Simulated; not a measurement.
# Timings for C3H12BP: PBE, CCSD(T) and more

C3H12BP has 17 atoms, and is taken here with a charge of +1 and with spin multiplicity 2. A run at the CCSD(T)/def2-TZVPP level (334 basis functions) needed 27 s, on one NVIDIA H100 GPU and 2 threads of an AMD EPYC 7R13 (Zen 3). Every run below took under a minute.

Neighbour distances: C–P 1.81 Å, B–P 1.89 Å, C–H 1.09 Å, B–H 1.21 Å. Single points, computed with an electronic-structure code. Settings: unrestricted. Each run used one NVIDIA H100 GPU and 2 threads of an AMD EPYC 7R13 (Zen 3).

| Method | Basis | Energy (hartree) | Correlation energy (hartree) | Wall time | Notes |
| --- | --- | --- | --- | --- | --- |
| PBE-D4 | def2-TZVPP (334 functions) | −487.10160 | – | 16 s |  |
| r²SCAN-D4 | def2-TZVPP (334 functions) | −487.35740 | – | 11 s |  |
| B3LYP-D4 | def2-TZVPP (334 functions) | −487.52491 | – | 11 s |  |
| PBE0-D4 | def2-TZVPP (334 functions) | −487.16211 | – | 7.5 s |  |
| ωB97M-V | def2-TZVPP (334 functions) | −487.33393 | – | 15 s |  |
| B2PLYP | def2-TZVPP (334 functions) | −487.18614 | – | 13 s | 9 frozen orbitals |
| MP2 | def2-QZVPP (658 functions) | −486.62007 | −0.85359 | 12 s | 9 frozen orbitals |
| CCSD(T) | def2-TZVPP (334 functions) | −486.65856 | −0.90991 | 27 s | 9 frozen orbitals |

No ratio to PBE-D4/def2-TZVPP is drawn for the higher levels, because of different settings or searches for a lower state.

The CCSD(T)/def2-TZVPP run was launched with `dft run in.yaml --threads 2 --pin off --events-out ev --progress --plain --max-ram 32768MiB --backend cuda --devices 0, --max-vram 18GiB`.

Each time is the wall time of a single run on a host shared with other jobs, which makes it rough. Other jobs may have used the GPU too. The program was a development build of December 2026, and later builds may differ in speed. Unless noted, its times include a search for a lower state from other starts. Results belong to these settings; their convergence is not shown here.
